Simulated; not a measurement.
# What PBE and RPA@PBE cost for Sr4Se4

Sr4Se4 has 8 atoms, and is taken here as neutral and with spin multiplicity 1. A run at the RPA@PBE/def2-TZVP level (324 basis functions) took 40 s, on 4 threads of an Arm Neoverse V1, building on an earlier run. Every run below took under five minutes.

Neighbour distances: Sr–Sr 3.96 Å, Sr–Se 2.95 Å. Single points, run with an electronic-structure code. Settings: no search from other starts. Hardware for each run: 4 threads of an Arm Neoverse V1.

| Method | Basis | Energy (hartree) | Correlation energy (hartree) | HOMO–LUMO gap (eV) | Wall time | Notes |
| --- | --- | --- | --- | --- | --- | --- |
| PBE-D4 | def2-TZVP (324 functions) | −9728.22975 | – | 2.76 | 14 s | core potential; started from an earlier run |
| r²SCAN-D4 | def2-TZVP (324 functions) | −9729.69610 | – | 3.41 | 42 s | core potential; started from an earlier run |
| HF | STO-3G (160 functions) | −21891.35192 | – | 8.82 | 5.5 s |  |
| PBE0-D4 | def2-TZVP (324 functions) | −9728.52372 | – | 4.20 | 41 s | core potential; started from an earlier run |
| ωB97X-V | def2-TZVP (324 functions) | −9728.73243 | – | 7.44 | 68 s | core potential; started from an earlier run |
| PBE-QIDH | def2-TZVP (324 functions) | −9727.03576 | – | – | 2.2 min | 36 frozen orbitals; core potential; started from an earlier run; also forces |
| MP2 | def2-TZVP (324 functions) | −9723.17038 | −1.75540 | – | 32 s | 36 frozen orbitals; core potential; started from an earlier run |
| RPA@PBE | def2-TZVP (324 functions) | −9723.87224 | −2.56937 | – | 40 s | 36 frozen orbitals; core potential; started from an earlier run |

No ratio to PBE-D4/def2-TZVP is drawn for the higher levels, because of different settings or a start from an earlier run.

The RPA@PBE/def2-TZVP run was launched with `dft run in.yaml --threads 4 --pin off --events-out ev --progress --plain --max-ram 6963MiB`.

Each time is the wall time of a single run on a host shared with other jobs, which makes it rough. The times of the program are those of a development build of December 2026. The results hold for the settings shown, and need not be converged.
